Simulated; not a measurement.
# Timings for MgAsH2: PBE, CCSD(T) and more

MgAsH2 has 4 atoms, and is taken here with a charge of +1 and with spin multiplicity 3, which need not be its ground state. A run at the CCSD(T)/def2-QZVPP level (212 basis functions) finished in 15 min, on 1 thread of an Arm Neoverse V1.

Neighbour distances: Mg–As 2.55 Å, As–H 1.53 Å, Mg–H 1.71 Å. Single points, computed with an electronic-structure code.

| Method | Basis | Energy (hartree) | Correlation energy (hartree) | Wall time | Hardware | Notes |
| --- | --- | --- | --- | --- | --- | --- |
| BLYP | def2-QZVPP (212 functions) | −2436.93647 | – | 12 s | 1 thread, Arm Neoverse V1 | unrestricted |
| PBE | def2-QZVPP (212 functions) | −2436.41331 | – | 11 s | 1 thread, Arm Neoverse V1 | unrestricted |
| B97M-V | def2-QZVPP (212 functions) | −2436.41788 | – | 33 s | 1 thread, Arm Neoverse V1 | unrestricted |
| r²SCAN | def2-QZVPP (212 functions) | −2436.83690 | – | 23 s | 1 thread, Arm Neoverse V1 | unrestricted |
| HF | def2-QZVPP (212 functions) | −2434.74027 | – | 29 s | 1 thread, Arm Neoverse V1 | unrestricted |
| B3LYP | def2-QZVPP (212 functions) | −2436.94126 | – | 13 s | 1 thread, Arm Neoverse V1 | unrestricted |
| PBE0 | def2-QZVPP (212 functions) | −2436.49271 | – | 13 s | 1 thread, Arm Neoverse V1 | unrestricted |
| ωB97M-V | def2-QZVPP (212 functions) | −2436.72385 | – | 33 s | 1 thread, Arm Neoverse V1 | unrestricted |
| B2PLYP | def2-QZVPP (212 functions) | −2436.34318 | – | 19 s | 1 thread, Arm Neoverse V1 | 19 frozen orbitals; unrestricted |
| CCSD(T) | def2-TZVPP (108 functions) | −2434.84687 | −0.16809 | 9.0 s | 1 × NVIDIA H100 + 2 threads, AMD EPYC 7R13 (Zen 3) | 19 frozen orbitals; restricted open-shell |
| CCSD(T) | def2-QZVPP (212 functions) | −2434.90990 | −0.17639 | 15 min | 1 thread, Arm Neoverse V1 | 19 frozen orbitals; restricted open-shell |

No ratio to PBE/def2-QZVPP is drawn for the higher levels, because of different hardware or settings or searches for a lower state.

The CCSD(T)/def2-QZVPP run was launched with `dft run in.yaml --threads 1 --pin off --events-out ev --progress --plain --max-ram 2393MiB`.

Times are wall-clock times, each measured once on a host shared with other jobs, which makes it rough. Other jobs may have used the GPU too. The times of the program are those of a development build of December 2026. Unless noted, its times include a search for a lower state from other starts. Results belong to these settings; their convergence is not shown here.
